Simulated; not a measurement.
HgI2 at 4 levels of theory: results, times and hardware

The system is a crystal of composition HgI2. A run at the G₀W₀@PBE level (3 atoms, 6×6×2 k mesh) finished in 9.5 min, on 2 threads of an Arm Neoverse V2.

Cell: 3 atoms, space group P-3m1, edges of 4.282, 4.282 and 6.841 Å, angles of 90°, 90° and 120°, 36.20 Å³ per atom. Single points, computed with an electronic-structure code. Settings: no spin polarisation.

Method    Basis        k mesh   Gap (eV)  Pressure (GPa)  Largest force (eV/Å)  Wall time  Hardware                    Notes
PBE       PAW, 420 eV  12×12×4  1.25      1.7             0.093                 5.5 s      2 threads, Arm Neoverse V2  also forces, stress and bands on a path
r²SCAN    PAW, 500 eV  12×12×4  1.51      0.9             0.001                 14 s       2 threads, Arm Neoverse V2  also forces, stress and bands on a path
HSE06     PAW, 420 eV  6×6×2    2.04      0.6             0.136                 46 s       4 threads, Arm Neoverse N1  also forces, stress and fields on a grid
HSE06     PAW, 420 eV  6×6×4    2.04      0.6             0.136                 98 s       4 threads, Arm Neoverse V2  also forces, stress and bands on a path
G₀W₀@PBE  PAW, 420 eV  6×6×2    2.00      –               –                     9.5 min    2 threads, Arm Neoverse V2  408 empty bands; screening to 140 eV; contour deformation

No ratio to PBE is drawn for the higher levels, since the runs differ in hardware or settings. The 2.00 eV of G₀W₀@PBE is a quasiparticle gap; its starting point has 1.25 eV.

The G₀W₀@PBE run was launched with:
    dft run input.yaml --threads 2 --pin off --max-ram 3686MiB --backend cpu --events-out ev --progress --plain --runs-dir out

Each time is the wall time of a single run on a host shared with other jobs, which makes it rough. The times of the program are those of a development build of December 2026. Gaps are read on the k mesh, which can miss the band edges. Results belong to these settings; their convergence is not shown here.
